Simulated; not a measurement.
# Timings for Zn3SeS2: PBE and r²SCAN

The system is a crystal of composition Zn3SeS2. A run at the r²SCAN level (6 atoms, 12×12×4 k mesh) needed 9.7 s, on 4 threads of an Intel Xeon 6975P-C (Granite Rapids), building on an earlier run. Every run below took under ten seconds.

Cell: 6 atoms, space group P3m1, edges of 3.917, 3.917 and 9.600 Å, angles of 90°, 90° and 120°, 21.26 Å³ per atom. Single points, computed with an electronic-structure code. Settings: no spin polarisation. Hardware for each run: 4 threads of an Intel Xeon 6975P-C (Granite Rapids).

| Method | Basis | k mesh | Gap (eV) | Pressure (GPa) | Largest force (eV/Å) | Wall time | Notes |
| --- | --- | --- | --- | --- | --- | --- | --- |
| PBE | PAW, 420 eV | 6×6×2 | 1.43 | 0.0 | 0.007 | 0.91 s | also forces and stress |
| r²SCAN | PAW, 500 eV | 12×12×4 | 1.98 | – | – | 9.7 s | started from an earlier run; also bands on a path |

No ratio is drawn from the two times, since the runs differ in settings.

The r²SCAN run was launched with `dft run input.yaml --threads 4 --pin off --max-ram 8192MiB --backend cpu --events-out ev --progress --plain --runs-dir out`.

Each time is the wall time of a single run on a shared host, where other jobs can slow it. The times of the program are those of a development build of December 2026. Gaps are read on the k mesh, which can miss the band edges. Results belong to these settings; their convergence is not shown here.
